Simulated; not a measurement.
How long does HSE06 take for Mg32S32O?

The system is a supercell of composition Mg32S32O with a charge of −2 per cell. A run at the HSE06 level (65 atoms, 1×1×1 shifted k mesh) needed 13 s, on one NVIDIA GB200 GPU and 8 threads of an Arm Neoverse V2. Every run below took under a minute.

Cell: 65 atoms, edges of 10.364 Å, angles of 90°, 17.13 Å³ per atom. Single point with forces, populations and analysis of states, run with an electronic-structure code. Settings: plane waves to 420 eV with PAW; a 1×1×1 shifted k mesh; no spin polarisation; symmetry off. HSE06 took 13 s on one NVIDIA GB200 GPU and 8 threads of an Arm Neoverse V2. Result: gap 3.89 eV, largest force 0.209 eV/Å.

Starting cell: 65 atoms, edges of 10.364 Å, angles of 90°, 17.13 Å³ per atom. Its atoms' positions may differ from those above. Relaxation of the atoms, run with an electronic-structure code. Further output: populations. Settings: plane waves to 420 eV with PAW; a 1×1×1 shifted k mesh; no spin polarisation; symmetry off. PBEsol took 5.2 s on one NVIDIA GB200 GPU and 8 threads of an Arm Neoverse V2. Result: gap 2.73 eV.

The HSE06 run was launched with:
    dft run in.yaml --threads 8 --pin off --max-ram 118750MiB --runs-dir r --events-out ev --progress --plain --backend cuda --devices 0, --max-vram 170GiB

Times are wall-clock times, each measured once on a host shared with other jobs, which makes it rough. Other jobs may have used the GPU too. The times of the program are those of a development build of December 2026. Gaps lie between the cell's highest filled and lowest empty level on the k mesh. Results belong to these settings; their convergence is not shown here.
